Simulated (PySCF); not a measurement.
# C4H7FO3 at 2 levels of theory: results, times and hardware

C4H7FO3 (SMILES COC(C)(F)OC=O) has 15 atoms, and is taken here as neutral and with spin multiplicity 1. An NMR calculation at the PBE0/pcSseg-1 level (171 basis functions) needed 32 s in PySCF, on 1 thread of an Intel Xeon at 2.7 GHz. Every run below took under a minute.

Neighbour distances: C–F 1.39 Å, C–O 1.19 to 1.43 Å, C–C 1.52 Å, C–H 1.09 to 1.10 Å. TDDFT calculation with polarisability, run with PySCF 2.14.0 (with in-house routines). Settings: 6-31G (86 functions); density fitting. WP04 (6 singlets; Tamm–Dancoff) took 7.5 s on 1 thread of an Intel Xeon 6975P-C (Granite Rapids). Result: lowest singlet excitation 5.70 eV, HOMO–LUMO gap 6.80 eV.

Another geometry was used too. Neighbour distances: C–F 1.39 Å, C–O 1.19 to 1.42 Å, C–C 1.52 Å, C–H 1.09 to 1.10 Å. NMR calculation, computed with PySCF 2.14.0 (with in-house routines). Settings: pcSseg-1 (171 functions); density fitting. PBE0 took 32 s on 1 thread of an Intel Xeon at 2.7 GHz. Result: mean C shielding 95.6 ppm, mean H shielding 28.05 ppm, HOMO–LUMO gap 8.34 eV.

Times are wall-clock times, each measured once on a shared host, where other jobs can slow it. Results belong to these settings; their convergence is not shown here.
